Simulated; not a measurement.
# Timings for C2H6FO2: r²SCAN and PBE0

C2H6FO2 (SMILES OC(F)C[OH2+]) has 11 atoms, and is taken here with a charge of +1 and with spin multiplicity 3, which need not be its ground state. A run at the PBE0/def2-TZVPD level (248 basis functions) took 28 s, on 2 threads of an Arm Neoverse V2. Every run below took under a minute.

Neighbour distances include: C–F 1.37 Å, C–O 1.39 to 1.50 Å, C–C 1.52 Å, O–H 0.97 to 1.03 Å. Single point, run with an electronic-structure code. Settings: def2-TZVPD (248 functions); unrestricted. PBE0 took 28 s on 2 threads of an Arm Neoverse V2. Result: energy −329.30321 hartree.

Another geometry was used too. Neighbour distances include: C–F 1.38 Å, C–O 1.38 to 1.46 Å, C–C 1.54 Å, O–H 0.97 to 1.01 Å. Single point, computed with an electronic-structure code. Settings: def2-SVP (100 functions); unrestricted; no search from other starts. r²SCAN-D4 took 3.6 s on 2 threads of an Arm Neoverse V2. Result: energy −329.09420 hartree.

The PBE0/def2-TZVPD run was launched with `dft run input.yaml --threads 2 --pin off --max-ram 4350MiB --events-out events.jsonl --progress --plain --runs-dir runs`.

Times are wall-clock times, each measured once on a host shared with other jobs, which makes it rough. The program was a development build of December 2026, and later builds may differ in speed. Unless noted, its times include a search for a lower state from other starts. Results belong to these settings; their convergence is not shown here.
